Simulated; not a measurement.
CH3FKSi: results and run times by method

CH3FKSi has 7 atoms, and is taken here as neutral and with spin multiplicity 2. A run at the r²SCAN-D4/def2-SVP level (85 basis functions) took 5.1 s, on 2 threads of an Arm Neoverse V1. Every run below took under ten seconds.

Neighbour distances include: K–Si 2.99 Å, K–F 2.40 Å, K–C 2.67 Å, Si–F 1.74 Å. No bond of normal length joins CHFKSi, H and H, which come within 0.79 Å. Single points, computed with an electronic-structure code. Settings: unrestricted. Each run used 2 threads of an Arm Neoverse V1.

Method     Basis                    Energy (hartree)  Wall time  Notes
r²SCAN-D4  def2-SVP (85 functions)  −1028.69997       5.1 s      no search from other starts
HF         STO-3G (35 functions)    −1015.72478       0.52 s

No ratio is drawn from the two times, since the runs differ in settings. ⟨S²⟩ of the unrestricted determinant reaches 1.10, against 0.75 for a pure spin state.

The r²SCAN-D4/def2-SVP run was launched with:
    dft run input.yaml --threads 2 --pin off --max-ram 4350MiB --events-out events.jsonl --progress --plain --runs-dir runs

Each time is the wall time of a single run on a host shared with other jobs, which makes it rough. The times of the program are those of a development build of December 2026. Unless noted, its times include a search for a lower state from other starts. Results belong to these settings; their convergence is not shown here.
